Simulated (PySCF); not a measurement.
# Timings for H3OF2: CAM-B3LYP and PBE0

H3OF2 has 6 atoms, and is taken here with a charge of −1 and with spin multiplicity 1. An NMR calculation at the PBE0/aug-pcSseg-2 level (225 basis functions) needed 24 s in PySCF, on 1 thread of an Arm Neoverse N1. Every run below took under a minute.

Neighbour distances: O–H 0.97 to 0.98 Å. No bond of normal length joins H2O, F, F and H, which come within 1.12 Å. NMR calculation with field gradients, computed with PySCF 2.14.0 (with in-house routines). Settings: aug-pcSseg-2 (225 functions); density fitting. PBE0 took 24 s on 1 thread of an Arm Neoverse N1. Result: mean H shielding 23.18 ppm, HOMO–LUMO gap 7.12 eV.

Another geometry was used too. Neighbour distances: O–H 0.97 Å. No bond of normal length joins H2O, F, F and H, which come within 1.14 Å. TDDFT calculation with polarisability, computed with PySCF 2.14.0 (with in-house routines). Settings: def2-SVPD (93 functions); density fitting. CAM-B3LYP (6 singlets and 2 triplets) took 3.8 s on 1 thread of an Arm Neoverse V2. Result: lowest singlet excitation 7.87 eV, HOMO–LUMO gap 11.70 eV.

Times are wall-clock times, each measured once on a host shared with other jobs, which makes it rough. Results belong to these settings; their convergence is not shown here.
